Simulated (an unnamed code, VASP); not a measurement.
# Co4Ga3Al4As3: results and run times by method

The system is an interface cell of composition Co4Ga3Al4As3. A run at the r²SCAN level (14 atoms, 9×9×2 k mesh) finished in 57 min in VASP, with 1 MPI rank on an Intel Xeon (Emerald Rapids).

Cell: 14 atoms, edges of 4.007, 4.007 and 16.538 Å, angles of 90°, 90° and 120°. Single point with forces and stress, run with VASP 6.6.1. Settings: plane waves to 520 eV with PAW (Al, As, Co, Ga_d); a 9×9×2 k mesh; no spin polarisation. r²SCAN took 57 min with 1 MPI rank on an Intel Xeon (Emerald Rapids). Result: no gap, largest force 0.018 eV/Å.

The time of r²SCAN includes a first step with PBE, which took 18 min.

Another structure of this composition, at the start: 14 atoms, edges of 4.007, 4.007 and 17.318 Å, angles of 90°, 90° and 120°. Relaxation of the atoms and part of the cell, computed with the unnamed code. Further output: populations and fields on a grid. Settings: plane waves to 500 eV with PAW; a 9×9×2 k mesh; no spin polarisation; r²SCAN. Result: no gap.

Another structure of this composition: 14 atoms, edges of 4.001, 4.001 and 17.308 Å, angles of 90°, 90° and 120°. Single point with forces and stress, run with VASP 6.6.1. Settings: plane waves to 520 eV with PAW (Al, As, Co, Ga_d); a 9×9×2 k mesh; no spin polarisation. PBEsol took 24 min with 1 MPI rank on an Intel Xeon (Emerald Rapids). Result: no gap, largest force 1.898 eV/Å.

The forces show that the atoms are well away from equilibrium.

Each step of the r²SCAN (VASP) run was launched with `mpirun -np 1 vasp_std > vasp.out`.

Times are wall-clock times, each measured once on a shared host, where other jobs can slow it. The unnamed code was a development build of December 2026. The results hold for the settings shown, and need not be converged.
